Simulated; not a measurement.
# Timings for Ga2As3: PBE and PBE0

Ga2As3 has 5 atoms, and is taken here with a charge of +1 and with spin multiplicity 1. A run at the PBE0-D4/def2-TZVP level (240 basis functions) finished in 18 s, on 4 threads of an Intel Xeon at 2.5 GHz, building on an earlier run.

Neighbour distances: As–As 2.37 to 2.66 Å, Ga–As 2.49 to 2.56 Å, Ga–Ga 2.50 Å. Single points, computed with an electronic-structure code. Settings: def2-TZVP (240 functions); no search from other starts; started from an earlier run. Each one ran with 4 threads of an Intel Xeon at 2.5 GHz.
- PBE-D4: 6.5 s; energy −10555.65801 hartree, HOMO–LUMO gap 1.66 eV
- PBE0-D4: 18 s; energy −10555.90233 hartree, HOMO–LUMO gap 3.02 eV

No cost ratio is given, because of a start from an earlier run.

The PBE0-D4 run was launched with `dft run in.yaml --threads 4 --pin off --events-out ev --progress --plain --max-ram 4787MiB`.

Each time is the wall time of a single run on a host shared with other jobs, which makes it rough. The times of the program are those of a development build of December 2026. The results hold for the settings shown, and need not be converged.
